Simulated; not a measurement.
# NaBaPdH3: results and run times by method

The system is a crystal of composition NaBaPdH3. A run at the r²SCAN level (12 atoms, 8×8×4 k mesh) took 74 s, on 1 thread of an Intel Xeon Platinum 8488C (Sapphire Rapids). Every run below took under five minutes.

Starting cell: 12 atoms, space group Cmcm, edges of 5.164, 5.164 and 7.502 Å, angles of 90°, 90° and 84.7°, 16.60 Å³ per atom. Relaxation of cell and atoms, computed with an electronic-structure code. Settings: plane waves to 420 eV with PAW; a 3×3×2 k mesh; no spin polarisation. PBE took 1.8 min on 1 thread of an Intel Xeon Platinum 8488C (Sapphire Rapids). Result: relaxed volume 20.10 Å³/atom, gap 0.26 eV.

Another cell: 12 atoms, space group Cmcm, edges of 6.088, 6.088 and 9.115 Å, angles of 90°, 90° and 143.5°, 16.73 Å³ per atom. Single point with forces and stress, computed with an electronic-structure code. Settings: plane waves to 500 eV with PAW; an 8×8×4 k mesh; no spin polarisation. r²SCAN took 74 s on 1 thread of an Intel Xeon Platinum 8488C (Sapphire Rapids). Result: gap 1.19 eV, pressure −0.8 GPa, largest force 0.032 eV/Å.

The r²SCAN run was launched with `dft run input.yaml --threads 1 --pin off --max-ram 2560MiB --backend cpu --events-out ev --progress --plain --runs-dir out`.

Each time is the wall time of a single run on a shared host, where other jobs can slow it. The program was a development build of December 2026, and later builds may differ in speed. Gaps are read on the k mesh, which can miss the band edges. The results hold for the settings shown, and need not be converged.
